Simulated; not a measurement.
# What PBE and RPA@PBE cost for Cu3O4

Cu3O4 has 7 atoms, and is taken here with a charge of −1 and with spin multiplicity 1. A run at the RPA@PBE/def2-TZVPD level (304 basis functions) needed 11 s, on 4 threads of an Intel Xeon 6975P-C (Granite Rapids), building on an earlier run. Every run below took under a minute.

Neighbour distances: Cu–Cu 2.37 to 2.45 Å, Cu–O 1.91 to 2.09 Å, O–O 1.44 to 1.46 Å. Single points, computed with an electronic-structure code. Settings: no search from other starts. Each one ran with 4 threads of an Intel Xeon 6975P-C (Granite Rapids).

| Method | Basis | Energy (hartree) | Correlation energy (hartree) | HOMO–LUMO gap (eV) | Wall time | Notes |
| --- | --- | --- | --- | --- | --- | --- |
| PBE-D4 | def2-TZVPD (304 functions) | −5221.56115 | – | 0.61 | 3.8 s | started from an earlier run; also forces |
| B97M-V | def2-TZVPD (304 functions) | −5221.43668 | – | 0.77 | 11 s | started from an earlier run |
| r²SCAN-D4 | def2-TZVPD (304 functions) | −5222.38177 | – | 0.86 | 6.5 s | started from an earlier run |
| HF | STO-3G (74 functions) | −5156.19678 | – | 5.71 | 3.8 s |  |
| CAM-B3LYP-D4 | def2-TZVPD (304 functions) | −5222.76148 | – | 4.77 | 10 s | started from an earlier run |
| PBE0-D4 | def2-TZVPD (304 functions) | −5221.48118 | – | 2.61 | 9.0 s | started from an earlier run |
| B2PLYP | def2-TZVPD (304 functions) | −5221.45643 | – | – | 12 s | 31 frozen orbitals; started from an earlier run |
| MP2 | def2-TZVPD (304 functions) | −5218.53681 | −2.35492 | – | 11 s | 31 frozen orbitals; started from an earlier run |
| RPA@PBE | def2-TZVPD (304 functions) | −5219.09676 | −3.18290 | – | 11 s | 31 frozen orbitals; started from an earlier run |

No ratio to PBE-D4/def2-TZVPD is drawn for the higher levels, since the runs differ in settings. The highest filled level lies above zero in at least one run, where the extra charge is then held only by the finite basis.

The RPA@PBE/def2-TZVPD run was launched with `dft run in.yaml --threads 4 --pin off --events-out ev --progress --plain --max-ram 4787MiB`.

Times are wall-clock times, each measured once on a shared host, where other jobs can slow it. The times of the program are those of a development build of December 2026. The results hold for the settings shown, and need not be converged.
